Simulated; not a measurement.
# What LDA and r²SCAN cost for TaWMo

The system is a crystal of composition TaWMo. A run at the r²SCAN level (3 atoms, 10×10×10 k mesh) took 41 s, on 2 threads of an Arm Neoverse N1. Every run below took under five minutes.

Cell: 3 atoms, space group Fmm2, edges of 7.124, 6.934 and 2.791 Å, angles of 82.4°, 74.8° and 22.9°, 16.47 Å³ per atom. Single points with forces and stress, run with an electronic-structure code. Settings: a 10×10×10 k mesh; no spin polarisation.
- LDA (all-electron LAPW; also bands on a path): 3.2 min on 2 threads of an Arm Neoverse V1; no gap, pressure −11.1 GPa, largest force 0.037 eV/Å
- PBEsol (all-electron LAPW; also bands on a path): 3.4 min on 2 threads of an Arm Neoverse V1; no gap, pressure −6.0 GPa, largest force 0.030 eV/Å
- r²SCAN (plane waves to 500 eV with PAW): 41 s on 2 threads of an Arm Neoverse N1; no gap, pressure −1.6 GPa, largest force 0.030 eV/Å

No ratio to LDA is drawn for r²SCAN, since the runs differ in hardware and settings.

The r²SCAN run was launched with `dft run input.yaml --threads 2 --pin off --max-ram 5632MiB --backend cpu --events-out ev --progress --plain --runs-dir out`.

Times are wall-clock times, each measured once on a shared host, where other jobs can slow it. The program was a development build of December 2026, and later builds may differ in speed. Results belong to these settings; their convergence is not shown here.
